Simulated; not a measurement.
# What MP2 and CCSD(T) cost for C2NZn

C2NZn has 4 atoms, and is taken here with a charge of −1 and with spin multiplicity 3, which need not be its ground state. A run at the CCSD(T)/def2-SVPD level (94 basis functions) needed 38 s, on 1 thread of an Arm Neoverse V2.

Neighbour distances: Zn–C 2.16 Å, C–N 1.22 to 1.28 Å. Single points, computed with an electronic-structure code. Settings: unrestricted. Each run used 1 thread of an Arm Neoverse V2.

| Method | Basis | Energy (hartree) | Correlation energy (hartree) | Wall time | Notes |
| --- | --- | --- | --- | --- | --- |
| MP2 | def2-TZVPPD (178 functions) | −1909.18412 | −1.24341 | 36 s | 8 frozen orbitals |
| CCSD(T) | def2-SVPD (94 functions) | −1908.32081 | −0.76873 | 38 s | 8 frozen orbitals |

No cost ratio is given, since the runs differ in settings. ⟨S²⟩ of the unrestricted determinant reaches 2.44, against 2.00 for a pure spin state.

The CCSD(T)/def2-SVPD run was launched with `dft run input.yaml --threads 1 --pin off --max-ram 2610MiB --events-out events.jsonl --progress --plain --runs-dir runs`.

Each time is the wall time of a single run on a host shared with other jobs, which makes it rough. The times of the program are those of a development build of December 2026. Unless noted, its times include a search for a lower state from other starts. Results belong to these settings; their convergence is not shown here.
